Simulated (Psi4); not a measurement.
# How long does MP3 take for C2H2ClSi?

C2H2ClSi (SMILES C#C[SiH-]Cl) has 6 atoms, and is taken here with a charge of −1 and with spin multiplicity 3, which need not be its ground state. A run at the MP3/def2-SVPD level (107 basis functions) finished in 34 s in Psi4, on 1 thread of an Intel Xeon Platinum 8175M (Skylake). Every run below took under five minutes.

Neighbour distances include: Si–Cl 2.31 Å, Si–C 1.86 Å, C–C 1.21 Å, Si–H 1.50 Å. Single points, run with Psi4 1.11. Settings: def2-SVPD (107 functions); unrestricted.
- HF (also forces): 8.4 s on 1 thread of an Intel Xeon 6975P-C (Granite Rapids); energy −824.95345 hartree
- M06-2X (also forces): 59 s on 1 thread of an Intel Xeon Gold 6455B (Sapphire Rapids); energy −826.67317 hartree
- ωB97M-V: 4.4 min on 1 thread of an Intel Xeon Platinum 8488C (Sapphire Rapids); energy −826.65735 hartree
- DSD-PBEP86 (12 frozen orbitals; density fitting for correlation): 54 s on 1 thread of an Intel Xeon Platinum 8175M (Skylake); energy −825.93836 hartree
- MP2 (12 frozen orbitals): 8.4 s on 1 thread of an Intel Xeon 6975P-C (Granite Rapids); energy −825.44287 hartree, correlation energy −0.48942 hartree
- MP3 (12 frozen orbitals): 34 s on 1 thread of an Intel Xeon Platinum 8175M (Skylake); energy −825.47348 hartree, correlation energy −0.52003 hartree

No ratio to HF is drawn for the higher levels, since the runs differ in hardware or settings. The highest filled level lies above zero in at least one run, where the extra charge is then held only by the finite basis.

The MP3 run was launched with `psi4 -i input.in -o input.out -n 1`.

Times are wall-clock times, each measured once on a shared host, where other jobs can slow it. The results hold for the settings shown, and need not be converged.
